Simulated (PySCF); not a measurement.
# What WP04 and PBE0 cost for C5H7NOSi

C5H7NOSi (SMILES C=CC(=C)O[SiH2]C#N) has 15 atoms, and is taken here as neutral and with spin multiplicity 1. An NMR calculation at the PBE0/pcSseg-1 level (178 basis functions) took 30 s in PySCF, on 1 thread of an Arm Neoverse V1.

Neighbour distances include: Si–O 1.62 Å, Si–C 1.87 Å, C–O 1.35 Å, C–N 1.14 Å. NMR calculations with field gradients, run with PySCF 2.14.0 (with in-house routines). Settings: pcSseg-1 (178 functions); density fitting. Each run used 1 thread of an Arm Neoverse V1.

| Method | Mean C shielding (ppm) | Mean H shielding (ppm) | HOMO–LUMO gap (eV) | Wall time | Notes |
| --- | --- | --- | --- | --- | --- |
| PBE0 | 56.8 | 26.35 | 5.96 | 30 s | also fields on a grid |
| WP04 | 46.5 | 27.05 | 4.98 | 26 s | also a triplet excitation |

No cost ratio is given, since the runs differ in settings.

Times are wall-clock times, each measured once on a shared host, where other jobs can slow it. Results belong to these settings; their convergence is not shown here.
